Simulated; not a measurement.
# HfH2OCl3F at 2 levels of theory: results, times and hardware

HfH2OCl3F has 8 atoms, and is taken here as neutral and with spin multiplicity 1. A geometry optimisation at the PBE0/def2-SVP level (124 basis functions) took 15 s, on 4 threads of an Intel Xeon 6975P-C (Granite Rapids). Every run below took under a minute.

Neighbour distances at the start: Hf–Cl 2.33 to 2.34 Å, Hf–F 1.95 Å, O–H 0.96 to 0.99 Å. No bond of normal length joins HfCl3F and H2O, which come within 2.12 Å. Geometry optimisation, run with an electronic-structure code. Settings: def2-SVP (124 functions); core potential. PBE0 took 15 s on 4 threads of an Intel Xeon 6975P-C (Granite Rapids). Result: energy −1604.03621 hartree, dipole 5.55 D.

Neighbour distances at the start: Hf–Cl 2.31 to 2.32 Å, Hf–F 1.95 Å, O–H 0.98 to 0.99 Å. No bond of normal length joins HfCl3F and H2O, which come within 2.12 Å. Geometry optimisation, run with an electronic-structure code. Settings: def2-SVP (124 functions); core potential. LDA took 10 s on 4 threads of an Intel Xeon 6975P-C (Granite Rapids). Result: energy −1598.92059 hartree, dipole 4.90 D.

The PBE0 run was launched with `dft run input.yaml --threads 4 --pin off --max-ram 5120MiB --backend cpu --events-out ev --progress --plain --runs-dir out`.

Each time is the wall time of a single run on a shared host, where other jobs can slow it. The times of the program are those of a development build of December 2026. Unless noted, its times include a search for a lower state from other starts. Results belong to these settings; their convergence is not shown here.
